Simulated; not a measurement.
# C2H6AlLi: results and run times by method

C2H6AlLi has 10 atoms, and is taken here as neutral and with spin multiplicity 1. A run at the r²SCAN-D4/def2-SVP level (85 basis functions) took 1.4 s, on 2 threads of an Arm Neoverse V2.

Neighbour distances include: Al–C 2.33 Å, Li–Al 2.72 Å, C–C 1.21 Å, Li–C 2.29 to 2.36 Å. Single points, run with an electronic-structure code. Each one ran with 2 threads of an Arm Neoverse V2.
- r²SCAN-D4 (def2-SVP, 85 functions; no search from other starts): 1.4 s; energy −329.36958 hartree
- HF (STO-3G, 30 functions): 0.10 s; energy −324.48272 hartree

No cost ratio is given, since the runs differ in settings.

The r²SCAN-D4/def2-SVP run was launched with `dft run input.yaml --threads 2 --pin off --max-ram 4350MiB --events-out events.jsonl --progress --plain --runs-dir runs`.

Times are wall-clock times, each measured once on a host shared with other jobs, which makes it rough. The program was a development build of December 2026, and later builds may differ in speed. Unless noted, its times include a search for a lower state from other starts. Results belong to these settings; their convergence is not shown here.
